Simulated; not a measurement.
# What PBE and HSE06 cost for Ga16BN15H

The system is a supercell of composition Ga16BN15H. A run at the HSE06 level (33 atoms, 1×1×1 shifted k mesh) took 2.2 min, on 8 threads of an Arm Neoverse V1, building on an earlier run. Every run below took under five minutes.

Cell: 33 atoms, edges of 6.437, 6.437 and 10.487 Å, angles of 90°, 90° and 120°, 11.40 Å³ per atom. Single points with forces, run with an electronic-structure code. Settings: a 1×1×1 shifted k mesh; spin-polarised; total moment held. Each one ran with 8 threads of an Arm Neoverse V1.
- PBE (plane waves to 550 eV with PAW (an earlier set)): 11 s; gap 0.64 eV, largest force 0.020 eV/Å, net moment 1.00 μB
- r²SCAN (plane waves to 500 eV with PAW (an earlier set)): 14 s; gap 1.06 eV, largest force 0.236 eV/Å, net moment 1.00 μB
- HSE06 (plane waves to 420 eV with PAW (an earlier set); started from an earlier run; also populations, field gradients and analysis of states): 2.2 min; gap 1.73 eV, largest force 0.353 eV/Å, net moment 1.00 μB

No ratio to PBE is drawn for r²SCAN or HSE06, since the runs differ in settings. At one k point in this cell, the results of HSE06 may be off.

The HSE06 run was launched with `dft run input.yaml --threads 8 --pin off --max-ram 19783MiB --backend cpu --events-out ev --progress --plain --runs-dir out`.

Each time is the wall time of a single run on a host shared with other jobs, which makes it rough. The program was a development build of December 2026, and later builds may differ in speed. With spin, its times can include a search for a lower state. Gaps lie between the cell's highest filled and lowest empty level on the k mesh. The 1×1×1 mesh is coarse, and a denser one would cost more. Results belong to these settings; their convergence is not shown here.
